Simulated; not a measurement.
CH4F4MoO2: results and run times by method

CH4F4MoO2 (SMILES C[O][Mo]([OH])([F])([F])([F])[F]) has 12 atoms, and is taken here as neutral and with spin multiplicity 1. A run at the CCSD(T)/def2-TZVPP level (329 basis functions) needed 20 s, on one NVIDIA H100 GPU and 4 threads of an AMD EPYC 7R13 (Zen 3).

Neighbour distances include: Mo–F 1.84 to 1.86 Å, Mo–O 1.80 to 1.86 Å, C–O 1.40 Å, O–H 0.96 Å. Single points, run with an electronic-structure code. Settings: core potential. Each run used one NVIDIA H100 GPU and 4 threads of an AMD EPYC 7R13 (Zen 3).

Method     Basis                       Energy (hartree)  Correlation energy (hartree)  HOMO–LUMO gap (eV)  Dipole (D)  Wall time  Notes
LDA        def2-TZVPP (329 functions)  −654.98699        –                             3.87                –           4.4 s
BLYP-D4    def2-TZVPP (329 functions)  −658.99277        –                             3.87                –           5.5 s
B97M-V     def2-TZVPP (329 functions)  −658.85898        –                             4.28                –           9.0 s
r²SCAN-D4  def2-TZVPP (329 functions)  −658.83921        –                             4.19                4.37        6.0 s      also forces
HSE06-D4   def2-TZVPP (329 functions)  −658.39526        –                             5.30                –           10 s
PBE0-D4    def2-TZVPP (329 functions)  −658.42103        –                             6.08                –           9.0 s
ωB97X-V    def2-TZVPP (329 functions)  −658.76651        –                             10.63               –           8.0 s
PBE-QIDH   def2-TZVPP (329 functions)  −658.26781        –                             –                   –           7.0 s      7 frozen orbitals
MP2        def2-QZVPP (600 functions)  −658.07525        −2.47238                      –                   –           9.0 s      7 frozen orbitals
RPA@PBE    def2-TZVPP (329 functions)  −658.76451        −3.35638                      –                   –           8.0 s      7 frozen orbitals
CCSD(T)    def2-TZVPP (329 functions)  −657.89875        −2.32953                      –                   –           20 s       7 frozen orbitals

No ratio to LDA/def2-TZVPP is drawn for the higher levels, because of different settings or a GPU on a shared host.

The CCSD(T)/def2-TZVPP run was launched with:
    dft run in.yaml --threads 4 --pin off --events-out ev --progress --plain --max-ram 66560MiB --backend cuda --devices 0, --max-vram 37GiB

Times are wall-clock times, each measured once on a host shared with other jobs, which makes it rough. Other jobs may have used the GPU too. The program was a development build of December 2026, and later builds may differ in speed. Unless noted, its times include a search for a lower state from other starts. Results belong to these settings; their convergence is not shown here.
